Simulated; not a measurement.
# Timings for BGeHF: PBE, CCSDT(Q) and more

BGeHF has 4 atoms, and is taken here as neutral and with spin multiplicity 2. A run at the CCSDT(Q)/cc-pVDZ level (60 basis functions) finished in 2.2 min, on 1 thread of an Intel Xeon Platinum 8259CL (Cascade Lake).

Neighbour distances: B–Ge 2.04 Å, B–F 1.31 Å, Ge–H 1.54 Å. Single points, computed with an electronic-structure code. Settings: cc-pVDZ (60 functions). Each run used 1 thread of an Intel Xeon Platinum 8259CL (Cascade Lake).

| Method | Energy (hartree) | Correlation energy (hartree) | Dipole (D) | Wall time | Notes |
| --- | --- | --- | --- | --- | --- |
| PBE | −2201.76274 | – | – | 5.0 s | unrestricted |
| r²SCAN | −2202.14054 | – | 0.35 | 10 s | unrestricted; also forces |
| HF | −2199.99584 | – | – | 4.4 s | unrestricted |
| B3LYP | −2202.25889 | – | – | 4.1 s | unrestricted |
| BHLYP | −2202.13418 | – | – | 6.0 s | unrestricted |
| r²SCAN0 | −2202.10308 | – | – | 12 s | unrestricted |
| B2PLYP | −2201.68502 | – | – | 9.0 s | 16 frozen orbitals; unrestricted |
| MP2 | −2200.30678 | −0.31094 | – | 6.0 s | 16 frozen orbitals; unrestricted |
| RPA@PBE | −2200.50476 | −0.56710 | – | 7.5 s | 16 frozen orbitals; unrestricted |
| MRCISD+Q(9,9) | −2200.35728 | – | – | 19 s | frozen core; restricted open-shell |
| CCSD(T) | −2200.35839 | −0.36255 | – | 27 s | 16 frozen orbitals; unrestricted |
| CCSDT(Q) | −2200.36371 | −0.36787 | – | 2.2 min | 16 frozen orbitals; unrestricted |

No ratio to PBE is drawn for the higher levels, because of different settings or searches for a lower state. ⟨S²⟩ of the unrestricted determinant reaches 1.45, against 0.75 for a pure spin state. CCSDT(Q) lies 5.32 millihartree below CCSD(T). The T1 diagnostic reaches 0.093, so coupled cluster is less dependable here than usual.

The CCSDT(Q) run was launched with `dft run in.yaml --threads 1 --pin off --events-out ev --progress --plain --max-ram 2393MiB`.

Each time is the wall time of a single run on a shared host, where other jobs can slow it. The program was a development build of December 2026, and later builds may differ in speed. Unless noted, its times include a search for a lower state from other starts. The results hold for the settings shown, and need not be converged.
